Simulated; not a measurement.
The cost of calculations on Ga8P7H24

Ga8P7H24 has 39 atoms, and is taken here with a charge of −1 and with spin multiplicity 3, which need not be its ground state. A run at the PBE0-D4/def2-SVP level (502 basis functions) finished in 24 s, on one NVIDIA H100 GPU and 2 threads of an AMD EPYC 7R13 (Zen 3).

Neighbour distances: Ga–P 2.32 to 2.43 Å, Ga–H 1.56 to 1.58 Å, P–H 1.42 to 1.43 Å. Single points, run with an electronic-structure code. Settings: def2-SVP (502 functions); unrestricted; no search from other starts; density fitting. Hardware for each run: one NVIDIA H100 GPU and 2 threads of an AMD EPYC 7R13 (Zen 3).

Method   Energy (hartree)  Wall time  Notes
PBE-D4   −17796.80576      18 s       started from an earlier run
PBE0-D4  −17797.35312      24 s

No ratio is drawn from the two times, since the runs differ in settings. The highest filled level lies above zero in at least one run, where the extra charge is then held only by the finite basis.

The PBE0-D4 run was launched with:
    dft run in.yaml --threads 2 --pin off --events-out ev --progress --plain --max-ram 32768MiB --backend cuda --devices 0, --max-vram 18GiB

Each time is the wall time of a single run on a host shared with other jobs, which makes it rough. Other jobs may have used the GPU too. The program was a development build of December 2026, and later builds may differ in speed. Results belong to these settings; their convergence is not shown here.
